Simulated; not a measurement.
# The cost of calculations on Al2B7

Al2B7 has 9 atoms, and is taken here with a charge of +1 and with spin multiplicity 1. A run at the CCSD(T)/def2-TZVPP level (301 basis functions) needed 5.4 min, on 4 threads of an Intel Xeon Platinum 8581C (Emerald Rapids), building on an earlier run. Every run below took under ten minutes.

Neighbour distances: Al–Al 2.58 Å, Al–B 2.12 to 2.37 Å, B–B 1.56 to 1.87 Å. Single points, run with an electronic-structure code. Settings: no search from other starts; started from an earlier run. Each run used 4 threads of an Intel Xeon Platinum 8581C (Emerald Rapids).

| Method | Basis | Energy (hartree) | Correlation energy (hartree) | HOMO–LUMO gap (eV) | Wall time | Notes |
| --- | --- | --- | --- | --- | --- | --- |
| LDA | def2-TZVP (291 functions) | −654.44234 | – | 1.31 | 1.3 s |  |
| BLYP-D4 | def2-TZVP (291 functions) | −658.37744 | – | 1.22 | 2.3 s |  |
| r²SCAN-D4 | def2-TZVP (291 functions) | −658.26670 | – | 1.51 | 3.5 s |  |
| LC-ωPBE | def2-TZVP (291 functions) | −658.00831 | – | 6.75 | 3.2 s |  |
| PBE0-D4 | def2-TZVP (291 functions) | −657.96712 | – | 2.74 | 4.8 s |  |
| MP2 | def2-TZVP (291 functions) | −656.98212 | −0.82951 | – | 4.3 s | 17 frozen orbitals |
| RPA@PBE | def2-TZVP (291 functions) | −657.40886 | −1.32914 | – | 4.4 s | 17 frozen orbitals |
| CCSD(T) | def2-TZVPP (301 functions) | −657.05180 | −0.89898 | – | 5.4 min | 17 frozen orbitals |

No ratio to LDA/def2-TZVP is drawn for the higher levels, because of different settings or a start from an earlier run.

The CCSD(T)/def2-TZVPP run was launched with `dft run in.yaml --threads 4 --pin off --events-out ev --progress --plain --max-ram 4787MiB`.

Each time is the wall time of a single run on a host shared with other jobs, which makes it rough. The times of the program are those of a development build of December 2026. The results hold for the settings shown, and need not be converged.
